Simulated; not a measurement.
How long does CCSD(T) take for C3H7Ge?

C3H7Ge has 11 atoms, and is taken here with a charge of +1 and with spin multiplicity 1. A run at the CCSD(T)/def2-SVP level (109 basis functions) took 12 s, on 2 threads of an Arm Neoverse V1.

Neighbour distances: Ge–C 1.95 to 2.43 Å, C–C 1.53 to 1.54 Å, C–H 1.10 to 1.17 Å. Single points, computed with an electronic-structure code. Each run used 2 threads of an Arm Neoverse V1.

Method   Basis                       Energy (hartree)  Correlation energy (hartree)  HOMO–LUMO gap (eV)  Wall time  Notes
PBE0     def2-TZVPD (228 functions)  −2194.86191       –                             4.40                8.4 s      also forces
MP2      def2-TZVPP (239 functions)  −2193.53771       −0.73304                      –                   6.6 s      12 frozen orbitals
CCSD(T)  def2-SVP (109 functions)    −2193.09914       −0.68868                      –                   12 s       12 frozen orbitals

No ratio to PBE0/def2-TZVPD is drawn for MP2/def2-TZVPP or CCSD(T)/def2-SVP, since the runs differ in settings.

The CCSD(T)/def2-SVP run was launched with:
    dft run input.yaml --threads 2 --pin off --max-ram 4350MiB --events-out events.jsonl --progress --plain --runs-dir runs

Times are wall-clock times, each measured once on a shared host, where other jobs can slow it. The program was a development build of December 2026, and later builds may differ in speed. Unless noted, its times include a search for a lower state from other starts. Results belong to these settings; their convergence is not shown here.
